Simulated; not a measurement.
Timings for C4H9BOS: HF and r²SCAN

C4H9BOS (SMILES BC1COC(S)C1) has 16 atoms, and is taken here as neutral and with spin multiplicity 1. A run at the r²SCAN-D4/def2-SVP level (147 basis functions) finished in 6.0 s, on 2 threads of an Intel Xeon at 2.5 GHz (Skylake/Cascade Lake). Every run below took under ten seconds.

Neighbour distances include: C–S 1.86 Å, C–O 1.38 to 1.42 Å, C–C 1.54 Å, B–C 1.57 Å. Single points, run with an electronic-structure code. Hardware for each run: 2 threads of an Intel Xeon at 2.5 GHz (Skylake/Cascade Lake).

Method     Basis                     Energy (hartree)  HOMO–LUMO gap (eV)  Wall time  Notes
r²SCAN-D4  def2-SVP (147 functions)  −655.56970        3.50                6.0 s      no search from other starts
HF         STO-3G (48 functions)     −646.25902        –                   0.78 s

No cost ratio is given, since the runs differ in settings.

The r²SCAN-D4/def2-SVP run was launched with:
    dft run input.yaml --threads 2 --pin off --max-ram 5220MiB --events-out events.jsonl --progress --plain --runs-dir runs

Times are wall-clock times, each measured once on a host shared with other jobs, which makes it rough. The program was a development build of December 2026, and later builds may differ in speed. Unless noted, its times include a search for a lower state from other starts. The results hold for the settings shown, and need not be converged.
